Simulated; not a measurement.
# The cost of calculations on Mg16Zn16O32

The system is an interface cell of composition Mg16Zn16O32. A run at the HSE06 level (64 atoms, 3×4×1 k mesh) finished in 99 s, on one NVIDIA H100 GPU and 4 threads of an AMD EPYC 7R13 (Zen 3). Every run below took under five minutes.

Cell: 64 atoms, edges of 5.331, 3.302 and 44.072 Å, angles of 90°. Single points with forces, populations, fields on a grid and analysis of states, computed with an electronic-structure code. Settings: a 3×4×1 k mesh; no spin polarisation. Each one ran with one NVIDIA H100 GPU and 4 threads of an AMD EPYC 7R13 (Zen 3).

| Method | Basis | Gap (eV) | Largest force (eV/Å) | Wall time |
| --- | --- | --- | --- | --- |
| r²SCAN | PAW, 500 eV | 1.45 | 0.096 | 14 s |
| HSE06 | PAW, 420 eV | 2.69 | 0.165 | 99 s |

No cost ratio is given, since the runs differ in settings.

The HSE06 run was launched with `dft run in.yaml --threads 4 --pin off --max-ram 61750MiB --runs-dir r --events-out ev --progress --plain --backend cuda --devices 0, --max-vram 37GiB`.

Each time is the wall time of a single run on a shared host, where other jobs can slow it. Other jobs may have used the GPU too. The times of the program are those of a development build of December 2026. Gaps lie between the cell's highest filled and lowest empty level on the k mesh. The results hold for the settings shown, and need not be converged.
